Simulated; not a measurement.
# The cost of calculations on Na2CO3

The system is a crystal of composition Na2CO3. A relaxation of cell and atoms at the r²SCAN+rVV10 level (6 atoms, 8×8×8 k mesh) needed 4.0 min, on 2 threads of an Intel Xeon at 2.5 GHz (Skylake/Cascade Lake). Every run below took under ten minutes.

Starting cell: 6 atoms, space group Immm, edges of 5.878 Å, angles of 145.1°, 125° and 66.9°, 15.67 Å³ per atom. Relaxation of cell and atoms, computed with an electronic-structure code. Settings: plane waves to 500 eV with PAW; an 8×8×8 k mesh; no spin polarisation. r²SCAN+rVV10 took 4.0 min on 2 threads of an Intel Xeon at 2.5 GHz (Skylake/Cascade Lake). Result: relaxed volume 15.12 Å³/atom, gap 1.24 eV.

Starting cell: 6 atoms, space group Immm, edges of 6.260 Å, angles of 150.4°, 146.5° and 45.3°, 11.11 Å³ per atom. Relaxation of cell and atoms, computed with an electronic-structure code. Settings: plane waves to 420 eV with PAW; an 8×8×8 k mesh; no spin polarisation. PBEsol took 6.2 min on 2 threads of an Intel Xeon at 2.5 GHz (Skylake/Cascade Lake). Result: relaxed volume 15.67 Å³/atom, gap 0.94 eV.

The r²SCAN+rVV10 run was launched with `dft run input.yaml --threads 2 --pin off --max-ram 2211MiB --backend cpu --events-out ev --progress --plain --runs-dir out`.

Times are wall-clock times, each measured once on a shared host, where other jobs can slow it. The times of the program are those of a development build of December 2026. Gaps are read on the k mesh, which can miss the band edges. The results hold for the settings shown, and need not be converged.
